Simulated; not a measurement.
# C4H3NOSe at 2 levels of theory: results, times and hardware

C4H3NOSe (SMILES O=Cc1ncc[se]1) has 10 atoms, and is taken here as neutral and with spin multiplicity 3, which need not be its ground state. A run at the PBE0/def2-SVPD level (188 basis functions) took 6.9 s, on 4 threads of an Intel Xeon 6975P-C (Granite Rapids). Every run below took under ten seconds.

Neighbour distances include: C–Se 1.85 to 1.90 Å, C–O 1.21 Å, C–N 1.31 to 1.36 Å, C–C 1.38 to 1.47 Å. Single point, computed with an electronic-structure code. Settings: def2-SVPD (188 functions); unrestricted. PBE0 took 6.9 s on 4 threads of an Intel Xeon 6975P-C (Granite Rapids). Result: energy −2684.53883 hartree.

Another geometry was used too. Neighbour distances include: C–Se 1.84 to 1.91 Å, C–O 1.21 Å, C–N 1.29 to 1.34 Å, C–C 1.37 to 1.44 Å. Single point, run with an electronic-structure code. Settings: def2-SVP (131 functions); unrestricted; no search from other starts. r²SCAN-D4 took 2.4 s on 4 threads of an Intel Xeon 6975P-C (Granite Rapids). Result: energy −2684.97146 hartree.

The PBE0/def2-SVPD run was launched with `dft run input.yaml --threads 4 --pin off --max-ram 7830MiB --events-out events.jsonl --progress --plain --runs-dir runs`.

Each time is the wall time of a single run on a host shared with other jobs, which makes it rough. The program was a development build of December 2026, and later builds may differ in speed. Unless noted, its times include a search for a lower state from other starts. Results belong to these settings; their convergence is not shown here.
